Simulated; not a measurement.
# What r²SCAN and CCSD(T) cost for C2H5AlF2

C2H5AlF2 has 10 atoms, and is taken here as neutral and with spin multiplicity 1. A run at the CCSD(T)/def2-SVP level (99 basis functions) took 9.0 s, on 2 threads of an Intel Xeon at 2.7 GHz. Every run below took under ten seconds.

Neighbour distances include: Al–F 2.05 Å, Al–C 1.95 Å, C–F 1.52 Å, Al–H 1.58 Å. Single points, run with an electronic-structure code. Hardware for each run: 2 threads of an Intel Xeon at 2.7 GHz.
- MP2 (def2-TZVPP, 236 functions; 9 frozen orbitals): 6.3 s; energy −520.44397 hartree, correlation energy −0.92415 hartree
- CCSD(T) (def2-SVP, 99 functions; 9 frozen orbitals): 9.0 s; energy −519.87055 hartree, correlation energy −0.77534 hartree

No cost ratio is given, since the runs differ in settings.

Another geometry was used too. Neighbour distances include: Al–F 1.92 Å, Al–C 1.99 Å, C–F 1.50 Å, Al–H 1.52 Å. Single point, computed with an electronic-structure code. Settings: def2-SVP (99 functions); no search from other starts. r²SCAN-D4 took 1.1 s on 2 threads of an Intel Xeon at 2.7 GHz. Result: energy −520.83134 hartree, HOMO–LUMO gap 6.89 eV.

The CCSD(T)/def2-SVP run was launched with `dft run input.yaml --threads 2 --pin off --max-ram 5220MiB --events-out events.jsonl --progress --plain --runs-dir runs`.

Times are wall-clock times, each measured once on a host shared with other jobs, which makes it rough. The times of the program are those of a development build of December 2026. Unless noted, its times include a search for a lower state from other starts. Results belong to these settings; their convergence is not shown here.
